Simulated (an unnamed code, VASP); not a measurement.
# The cost of calculations on Mg11Zn5O16

The system is an interface cell of composition Mg11Zn5O16. A run at the HSE06 level (32 atoms, 4×4×1 k mesh) finished in 18 s in the unnamed code, on one NVIDIA GB300 GPU and 8 threads of an Arm Neoverse V2.

Cell: 32 atoms, edges of 3.230, 3.230 and 41.517 Å, angles of 90°, 90° and 120°. Single point with forces, populations and analysis of states, computed with the unnamed code. Settings: plane waves to 420 eV with PAW; a 4×4×1 k mesh; no spin polarisation. HSE06 took 18 s on one NVIDIA GB300 GPU and 8 threads of an Arm Neoverse V2. Result: gap 2.90 eV, largest force 0.126 eV/Å.

The cell is the same as above. Single point with forces, stress and fields on a grid, computed with VASP 6.6.1. Settings: plane waves to 520 eV with PAW (Mg, O, Zn); a 6×6×1 k mesh; no spin polarisation. PBEsol result: gap 1.13 eV, largest force 0.063 eV/Å.

A busy host probably lengthened the run of PBEsol.

The HSE06 run was launched with `dft run in.yaml --threads 8 --pin off --max-ram 118750MiB --runs-dir r --events-out ev --progress --plain --backend cuda --devices 0,`.

Each time is the wall time of a single run on a shared host, where other jobs can slow it. Other jobs may have used the GPU too. The times of the unnamed code are those of a development build of December 2026. Gaps lie between the cell's highest filled and lowest empty level on the k mesh. The results hold for the settings shown, and need not be converged.
